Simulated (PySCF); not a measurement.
# What revPBE and PBE0 cost for C17H19Br

C17H19Br (SMILES CC(CC(CBr)c1ccccc1)c1ccccc1) has 37 atoms, and is taken here as neutral and with spin multiplicity 1. An NMR calculation at the PBE0/6-31G* level (308 basis functions) needed 3.3 min in PySCF, on 1 thread of an Intel Xeon Platinum 8375C (Ice Lake). Every run below took under five minutes.

Neighbour distances: C–Br 1.95 Å, C–C 1.38 to 1.53 Å, C–H 1.08 to 1.10 Å. NMR calculations, run with PySCF 2.14.0 (with in-house routines). Settings: 6-31G* (308 functions); density fitting. Hardware for each run: 1 thread of an Intel Xeon Platinum 8375C (Ice Lake).

| Method | Mean C shielding (ppm) | Mean H shielding (ppm) | HOMO–LUMO gap (eV) | Wall time |
| --- | --- | --- | --- | --- |
| revPBE | 94.7 | 27.77 | 4.24 | 4.8 min |
| PBE0 | 96.0 | 27.67 | 6.08 | 3.3 min |

On like hardware and at like settings, PBE0 took about 0.68 times as long as revPBE. A ratio under one can come from fewer iterations or a quieter host.

Times are wall-clock times, each measured once on a host shared with other jobs, which makes it rough. Results belong to these settings; their convergence is not shown here.
